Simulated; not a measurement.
# How long does CCSD(T) take for CH6ClFSi?

CH6ClFSi has 10 atoms, and is taken here as neutral and with spin multiplicity 1. A run at the CCSD(T)/def2-TZVPP level (230 basis functions) finished in 94 s, on 4 threads of an Intel Xeon at 2.5 GHz. Every run below took under five minutes.

Neighbour distances include: Si–F 1.62 Å, Si–C 1.85 Å, Cl–H 1.29 Å, Si–H 1.48 Å. No bond of normal length joins CH5FSi and HCl, which come within 1.97 Å. The geometry need not be a minimum. Single points, computed with an electronic-structure code. Hardware for each run: 4 threads of an Intel Xeon at 2.5 GHz.

| Method | Basis | Energy (hartree) | Correlation energy (hartree) | HOMO–LUMO gap (eV) | Wall time | Notes |
| --- | --- | --- | --- | --- | --- | --- |
| LDA | def2-TZVPP (230 functions) | −887.70677 | – | – | 2.1 s |  |
| PBE-D4 | def2-TZVPP (230 functions) | −890.91634 | – | – | 2.9 s |  |
| B97M-V | def2-TZVPP (230 functions) | −891.18525 | – | – | 10 s |  |
| r²SCAN-D4 | def2-TZVPP (230 functions) | −891.28897 | – | – | 5.5 s |  |
| HF | STO-3G (34 functions) | −879.12860 | – | – | 0.25 s |  |
| B3LYP-D4 | def2-TZVPP (230 functions) | −891.46974 | – | – | 3.9 s |  |
| PBE0-D4 | def2-TZVPP (230 functions) | −890.99401 | – | 9.14 | 4.4 s |  |
| ωB97M-V | def2-TZVPP (230 functions) | −891.30853 | – | – | 11 s |  |
| PBE-QIDH | def2-TZVPP (230 functions) | −890.80919 | – | – | 7.5 s | 12 frozen orbitals |
| MP2 | def2-QZVPP (434 functions) | −890.26006 | −0.83074 | – | 28 s | 12 frozen orbitals |
| RPA@PBE | def2-TZVPP (230 functions) | −890.62944 | −1.27908 | – | 7.0 s | 12 frozen orbitals |
| CCSD(T) | def2-TZVPP (230 functions) | −890.24278 | −0.84262 | – | 94 s | 12 frozen orbitals |

With matching settings and hardware, PBE-QIDH/def2-TZVPP took about 2.6 times as long as PBE-D4/def2-TZVPP, RPA@PBE/def2-TZVPP about 2.4 times and CCSD(T)/def2-TZVPP about 32 times. No ratio to PBE-D4/def2-TZVPP is drawn for MP2/def2-QZVPP, since the runs differ in settings.

The CCSD(T)/def2-TZVPP run was launched with `dft run in.yaml --threads 4 --pin off --events-out ev --progress --plain --max-ram 9574MiB`.

Each time is the wall time of a single run on a host shared with other jobs, which makes it rough. The program was a development build of December 2026, and later builds may differ in speed. Unless noted, its times include a search for a lower state from other starts. The results hold for the settings shown, and need not be converged.
